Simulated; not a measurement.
# Timings for C3H3CaLi: HF and r²SCAN

C3H3CaLi has 8 atoms, and is taken here as neutral and with spin multiplicity 1. A run at the r²SCAN-D4/def2-SVP level (90 basis functions) needed 1.4 s, on 2 threads of an Intel Xeon Platinum 8488C (Sapphire Rapids).

Neighbour distances: Ca–C 2.32 to 2.60 Å, C–C 1.30 to 1.47 Å, Li–C 1.91 to 2.47 Å, C–H 1.09 to 1.11 Å. Single points, run with an electronic-structure code. Each one ran with 2 threads of an Intel Xeon Platinum 8488C (Sapphire Rapids).

| Method | Basis | Energy (hartree) | Wall time | Notes |
| --- | --- | --- | --- | --- |
| r²SCAN-D4 | def2-SVP (90 functions) | −800.84660 | 1.4 s | no search from other starts |
| HF | STO-3G (36 functions) | −791.07927 | 0.18 s |  |

No ratio is drawn from the two times, since the runs differ in settings.

The r²SCAN-D4/def2-SVP run was launched with `dft run input.yaml --threads 2 --pin off --max-ram 4350MiB --events-out events.jsonl --progress --plain --runs-dir runs`.

Each time is the wall time of a single run on a host shared with other jobs, which makes it rough. The times of the program are those of a development build of December 2026. Unless noted, its times include a search for a lower state from other starts. Results belong to these settings; their convergence is not shown here.
